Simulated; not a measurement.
# Timings for Ga32N33: PBEsol and HSE06

The system is a supercell of composition Ga32N33 with a charge of −3 per cell. A run at the HSE06 level (65 atoms, 1×1×1 shifted k mesh) took 22 s, on one NVIDIA GB300 GPU and 8 threads of an Arm Neoverse V2.

Cell: 65 atoms, edges of 8.996 Å, angles of 90°, 11.20 Å³ per atom. Single point with forces, populations and analysis of states, computed with an electronic-structure code. Settings: plane waves to 420 eV with PAW; a 1×1×1 shifted k mesh; no spin polarisation; symmetry off. HSE06 took 22 s on one NVIDIA GB300 GPU and 8 threads of an Arm Neoverse V2. Result: gap 1.14 eV, largest force 0.184 eV/Å.

At one k point in this cell, the results of HSE06 may be off.

Starting cell: 65 atoms, edges of 8.996 Å, angles of 90°, 11.20 Å³ per atom. Its atoms' positions may differ from those above. Relaxation of the atoms, run with an electronic-structure code. Further output: populations. Settings: plane waves to 420 eV with PAW; a 1×1×1 shifted k mesh; no spin polarisation; symmetry off. PBEsol took 7.6 s on one NVIDIA GB300 GPU and 8 threads of an Arm Neoverse V2. Result: gap 0.90 eV.

The HSE06 run was launched with `dft run in.yaml --threads 8 --pin off --max-ram 118750MiB --runs-dir r --events-out ev --progress --plain --backend cuda --devices 0,`.

Each time is the wall time of a single run on a host shared with other jobs, which makes it rough. Other jobs may have used the GPU too. The times of the program are those of a development build of December 2026. Gaps lie between the cell's highest filled and lowest empty level on the k mesh. The 1×1×1 mesh is coarse, and a denser one would cost more. Results belong to these settings; their convergence is not shown here.
